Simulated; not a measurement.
# C3Ge5 at 6 levels of theory: results, times and hardware

C3Ge5 has 8 atoms, and is taken here as neutral and with spin multiplicity 1. A run at the RPA@PBE/def2-SVP level (202 basis functions) took 13 s, on 4 threads of an Arm Neoverse V1, building on an earlier run. Every run below took under a minute.

Neighbour distances: Ge–Ge 2.51 to 2.67 Å, Ge–C 1.83 to 2.30 Å, C–C 1.36 to 1.40 Å. Single points, run with an electronic-structure code. Settings: no search from other starts; started from an earlier run. Each run used 4 threads of an Arm Neoverse V1.

| Method | Basis | Energy (hartree) | Correlation energy (hartree) | HOMO–LUMO gap (eV) | Dipole (D) | Wall time | Notes |
| --- | --- | --- | --- | --- | --- | --- | --- |
| PBE-D4 | def2-SVP (202 functions) | −10496.22951 | – | 1.60 | – | 4.0 s |  |
| r²SCAN-D4 | def2-TZVP (333 functions) | −10499.21800 | – | 1.82 | 0.24 | 22 s | also forces |
| HSE06-D4 | def2-TZVP (333 functions) | −10497.89190 | – | 2.29 | – | 21 s |  |
| PBE0-D4 | def2-SVP (202 functions) | −10496.46265 | – | 3.02 | – | 10 s |  |
| MP2 | def2-SVP (202 functions) | −10490.38615 | −1.49915 | – | – | 11 s | 48 frozen orbitals |
| RPA@PBE | def2-SVP (202 functions) | −10490.86956 | −2.09904 | – | – | 13 s | 48 frozen orbitals |

No ratio to PBE-D4/def2-SVP is drawn for the higher levels, because of different settings or a start from an earlier run.

The RPA@PBE/def2-SVP run was launched with `dft run in.yaml --threads 4 --pin off --events-out ev --progress --plain --max-ram 4787MiB`.

Each time is the wall time of a single run on a host shared with other jobs, which makes it rough. The program was a development build of December 2026, and later builds may differ in speed. Results belong to these settings; their convergence is not shown here.
